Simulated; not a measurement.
# The cost of calculations on C5H4FNSi

C5H4FNSi (SMILES N#CC1=CC=C(F)[SiH2]1) has 12 atoms, and is taken here as neutral and with spin multiplicity 1. A run at the r²SCAN-D4/def2-SVP level (136 basis functions) finished in 6.6 s, on 2 threads of an AMD EPYC (Zen 3). Every run below took under ten seconds.

Neighbour distances include: Si–C 1.90 Å, C–F 1.34 Å, C–N 1.15 Å, C–C 1.34 to 1.44 Å. Single points, computed with an electronic-structure code. Each run used 2 threads of an AMD EPYC (Zen 3).

| Method | Basis | Energy (hartree) | HOMO–LUMO gap (eV) | Wall time | Notes |
| --- | --- | --- | --- | --- | --- |
| r²SCAN-D4 | def2-SVP (136 functions) | −636.39763 | 2.94 | 6.6 s | no search from other starts |
| HF | STO-3G (48 functions) | −626.67580 | – | 0.87 s |  |

No ratio is drawn from the two times, since the runs differ in settings.

The r²SCAN-D4/def2-SVP run was launched with `dft run input.yaml --threads 2 --pin off --max-ram 5220MiB --events-out events.jsonl --progress --plain --runs-dir runs`.

Each time is the wall time of a single run on a host shared with other jobs, which makes it rough. The times of the program are those of a development build of December 2026. Unless noted, its times include a search for a lower state from other starts. Results belong to these settings; their convergence is not shown here.
